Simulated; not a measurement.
# How long does CCSD(T) take for Al4F2?

Al4F2 has 6 atoms, and is taken here with a charge of −1 and with spin multiplicity 2. A run at the CCSD(T)/def2-SVPD level (142 basis functions) needed 81 s, on 4 threads of an Arm Neoverse N1, building on an earlier run. Every run below took under five minutes.

Neighbour distances: Al–Al 2.56 Å, Al–F 1.74 Å. Single points, computed with an electronic-structure code. Settings: unrestricted; no search from other starts; started from an earlier run. Each one ran with 4 threads of an Arm Neoverse N1.

| Method | Basis | Energy (hartree) | Correlation energy (hartree) | Wall time | Notes |
| --- | --- | --- | --- | --- | --- |
| LDA | def2-TZVPD (252 functions) | −1164.29133 | – | 5.0 s |  |
| PBE-D4 | def2-TZVPD (252 functions) | −1169.01430 | – | 12 s | also forces |
| r²SCAN-D4 | def2-TZVPD (252 functions) | −1169.53253 | – | 56 s |  |
| BHLYP-D4 | def2-TZVPD (252 functions) | −1169.63593 | – | 61 s |  |
| PBE0-D4 | def2-TZVPD (252 functions) | −1169.08031 | – | 44 s |  |
| ωB97M-V | def2-TZVPD (252 functions) | −1169.59059 | – | 2.7 min |  |
| MP2 | def2-TZVPD (252 functions) | −1167.58103 | −0.77499 | 19 s | 22 frozen orbitals |
| CCSD(T) | def2-SVPD (142 functions) | −1166.93708 | −0.70546 | 81 s | 22 frozen orbitals |

No ratio to PBE-D4/def2-TZVPD is drawn for the higher levels, since the runs differ in settings. ⟨S²⟩ of the unrestricted determinant reaches 2.06, against 0.75 for a pure spin state. The T1 diagnostic reaches 0.075, so coupled cluster is less dependable here than usual.

The CCSD(T)/def2-SVPD run was launched with `dft run in.yaml --threads 4 --pin off --events-out ev --progress --plain --max-ram 4787MiB`.

Times are wall-clock times, each measured once on a shared host, where other jobs can slow it. The times of the program are those of a development build of December 2026. The results hold for the settings shown, and need not be converged.
